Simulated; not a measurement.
# C3H7ClOZn: results and run times by method

C3H7ClOZn (SMILES CC(C)[O][Zn][Cl]) has 13 atoms, and is taken here as neutral and with spin multiplicity 1. A run at the CCSD(T)/def2-TZVPP level (328 basis functions) needed 13 s, on one NVIDIA H100 GPU and 2 threads of an AMD EPYC 7R13 (Zen 3). Every run below took under a minute.

Neighbour distances include: Zn–Cl 2.09 Å, Zn–O 1.77 Å, C–O 1.41 Å, C–C 1.52 Å. Single points, run with an electronic-structure code. Each one ran with one NVIDIA H100 GPU and 2 threads of an AMD EPYC 7R13 (Zen 3).

| Method | Basis | Energy (hartree) | Correlation energy (hartree) | HOMO–LUMO gap (eV) | Dipole (D) | Wall time | Notes |
| --- | --- | --- | --- | --- | --- | --- | --- |
| LDA | def2-TZVPP (328 functions) | −2427.48258 | – | 4.16 | – | 9.1 s |  |
| revPBE-D4 | def2-TZVPP (328 functions) | −2433.27777 | – | 4.27 | – | 8.1 s |  |
| B97M-V | def2-TZVPP (328 functions) | −2433.02391 | – | 4.72 | – | 9.5 s |  |
| r²SCAN-D4 | def2-TZVPP (328 functions) | −2433.36651 | – | 4.79 | 2.00 | 13 s | also forces |
| HSE06-D4 | def2-TZVPP (328 functions) | −2432.87735 | – | 5.85 | – | 13 s |  |
| LC-ωPBE | def2-TZVPP (328 functions) | −2433.04750 | – | 11.62 | – | 13 s |  |
| PBE0-D4 | def2-TZVPP (328 functions) | −2432.89793 | – | 6.63 | – | 5.5 s |  |
| B2PLYP | def2-TZVPP (328 functions) | −2432.94610 | – | – | – | 13 s | 18 frozen orbitals |
| MP2 | def2-QZVPP (608 functions) | −2431.63620 | −1.56231 | – | – | 9.0 s | 18 frozen orbitals |
| RPA@PBE | def2-TZVPP (328 functions) | −2432.09189 | −2.17963 | – | – | 7.5 s | 18 frozen orbitals |
| CCSD(T) | def2-TZVPP (328 functions) | −2431.51715 | −1.50860 | – | – | 13 s | 18 frozen orbitals |

No ratio to LDA/def2-TZVPP is drawn for the higher levels, because of different settings or a GPU on a shared host.

The CCSD(T)/def2-TZVPP run was launched with `dft run in.yaml --threads 2 --pin off --events-out ev --progress --plain --max-ram 32768MiB --backend cuda --devices 0, --max-vram 18GiB`.

Times are wall-clock times, each measured once on a shared host, where other jobs can slow it. Other jobs may have used the GPU too. The times of the program are those of a development build of December 2026. Unless noted, its times include a search for a lower state from other starts. Results belong to these settings; their convergence is not shown here.
